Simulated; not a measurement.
# InSi2NH8 at 3 levels of theory: results, times and hardware

InSi2NH8 (SMILES [SiH3]N[SiH2][InH2]) has 12 atoms, and is taken here as neutral and with spin multiplicity 1. A run at the CCSD(T)/def2-SVP level (116 basis functions) took 19 s, on 2 threads of an Arm Neoverse V1. Every run below took under a minute.

Neighbour distances include: In–Si 2.59 Å, Si–N 1.73 to 1.77 Å, In–H 1.74 Å, Si–H 1.49 to 1.52 Å. Single points, computed with an electronic-structure code. Settings: core potential. Each one ran with 2 threads of an Arm Neoverse V1.

| Method | Basis | Energy (hartree) | Correlation energy (hartree) | Wall time | Notes |
| --- | --- | --- | --- | --- | --- |
| MP2 | def2-TZVPP (277 functions) | −827.01399 | −0.76341 | 20 s | 15 frozen orbitals |
| CCSD(T) | def2-SVP (116 functions) | −826.51088 | −0.54498 | 19 s | 15 frozen orbitals |

No ratio is drawn from the two times, since the runs differ in settings.

Another geometry was used too. Neighbour distances include: In–Si 2.59 Å, Si–N 1.73 to 1.74 Å, In–H 1.78 to 1.79 Å, Si–H 1.46 to 1.49 Å. Single point, computed with an electronic-structure code. Settings: def2-SVP (116 functions); no search from other starts; core potential. r²SCAN-D4 took 3.6 s on 2 threads of an Arm Neoverse V1. Result: energy −828.43561 hartree, HOMO–LUMO gap 3.64 eV.

The CCSD(T)/def2-SVP run was launched with `dft run input.yaml --threads 2 --pin off --max-ram 5220MiB --events-out events.jsonl --progress --plain --runs-dir runs`.

Each time is the wall time of a single run on a shared host, where other jobs can slow it. The times of the program are those of a development build of December 2026. Unless noted, its times include a search for a lower state from other starts. The results hold for the settings shown, and need not be converged.
